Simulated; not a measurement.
# How long does PBE0 take for CH5InO3?

CH5InO3 has 10 atoms, and is taken here as neutral and with spin multiplicity 3, which need not be its ground state. A run at the PBE0/def2-TZVPD level (258 basis functions) finished in 15 s, on 2 threads of an Arm Neoverse V2. Every run below took under a minute.

Neighbour distances: In–O 2.11 to 2.54 Å, C–O 1.35 to 1.44 Å, O–H 0.96 to 1.00 Å, C–H 1.10 Å. Single point, run with an electronic-structure code. Settings: def2-TZVPD (258 functions); unrestricted; core potential. PBE0 took 15 s on 2 threads of an Arm Neoverse V2. Result: energy −456.68479 hartree.

Another geometry was used too. Neighbour distances: In–O 2.11 to 2.49 Å, C–O 1.36 to 1.46 Å, O–H 0.97 to 1.01 Å, C–H 1.10 to 1.11 Å. Single point, run with an electronic-structure code. Settings: def2-SVP (107 functions); unrestricted; no search from other starts; core potential. r²SCAN-D4 took 3.6 s on 2 threads of an Arm Neoverse V2. Result: energy −456.58277 hartree.

The PBE0/def2-TZVPD run was launched with `dft run input.yaml --threads 2 --pin off --max-ram 5220MiB --events-out events.jsonl --progress --plain --runs-dir runs`.

Each time is the wall time of a single run on a shared host, where other jobs can slow it. The times of the program are those of a development build of December 2026. Unless noted, its times include a search for a lower state from other starts. The results hold for the settings shown, and need not be converged.
